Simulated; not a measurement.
# The cost of calculations on CH4O4W

CH4O4W has 10 atoms, and is taken here as neutral and with spin multiplicity 3, which need not be its ground state. A run at the CCSD(T)/def2-SVP level (122 basis functions) took 95 s, on 2 threads of an AMD EPYC 9R45 (Zen 5). Every run below took under five minutes.

Neighbour distances: W–O 1.70 to 1.93 Å, C–O 1.40 Å, O–H 0.96 Å, C–H 1.10 Å. Single points, computed with an electronic-structure code. Settings: unrestricted; core potential. Each run used 2 threads of an AMD EPYC 9R45 (Zen 5).
- MP2 (def2-TZVPP, 267 functions; 5 frozen orbitals): 17 s; energy −407.80331 hartree, correlation energy −1.54918 hartree
- CCSD(T) (def2-SVP, 122 functions; 5 frozen orbitals): 95 s; energy −407.03382 hartree, correlation energy −1.23734 hartree

No ratio is drawn from the two times, since the runs differ in settings.

Another geometry was used too. Neighbour distances: W–O 1.71 to 1.89 Å, C–O 1.40 Å, O–H 0.96 Å, C–H 1.10 Å. Single point, run with an electronic-structure code. Settings: def2-SVPD (179 functions); unrestricted; core potential. PBE0 took 17 s on 2 threads of an AMD EPYC 9R45 (Zen 5). Result: energy −407.88895 hartree.

The CCSD(T)/def2-SVP run was launched with `dft run input.yaml --threads 2 --pin off --max-ram 5220MiB --events-out events.jsonl --progress --plain --runs-dir runs`.

Each time is the wall time of a single run on a host shared with other jobs, which makes it rough. The program was a development build of December 2026, and later builds may differ in speed. Unless noted, its times include a search for a lower state from other starts. Results belong to these settings; their convergence is not shown here.
